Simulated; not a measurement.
# C3H7GeN3 at 2 levels of theory: results, times and hardware

C3H7GeN3 (SMILES Cc1nc[n]([GeH3])n1) has 14 atoms, and is taken here as neutral and with spin multiplicity 3, which need not be its ground state. A run at the PBE0/def2-SVPD level (214 basis functions) needed 13 s, on 4 threads of an Arm Neoverse V1. Every run below took under a minute.

Neighbour distances include: Ge–N 1.87 Å, N–N 1.35 Å, C–N 1.31 to 1.36 Å, C–C 1.49 Å. Single point, computed with an electronic-structure code. Settings: def2-SVPD (214 functions); unrestricted. PBE0 took 13 s on 4 threads of an Arm Neoverse V1. Result: energy −2358.57804 hartree.

Another geometry was used too. Neighbour distances include: Ge–N 1.84 Å, N–N 1.35 Å, C–N 1.31 to 1.36 Å, C–C 1.48 Å. Single point, computed with an electronic-structure code. Settings: def2-SVP (151 functions); unrestricted; no search from other starts. r²SCAN-D4 took 5.4 s on 4 threads of an Arm Neoverse V1. Result: energy −2358.97571 hartree.

The PBE0/def2-SVPD run was launched with `dft run input.yaml --threads 4 --pin off --max-ram 7830MiB --events-out events.jsonl --progress --plain --runs-dir runs`.

Times are wall-clock times, each measured once on a host shared with other jobs, which makes it rough. The times of the program are those of a development build of December 2026. Unless noted, its times include a search for a lower state from other starts. The results hold for the settings shown, and need not be converged.
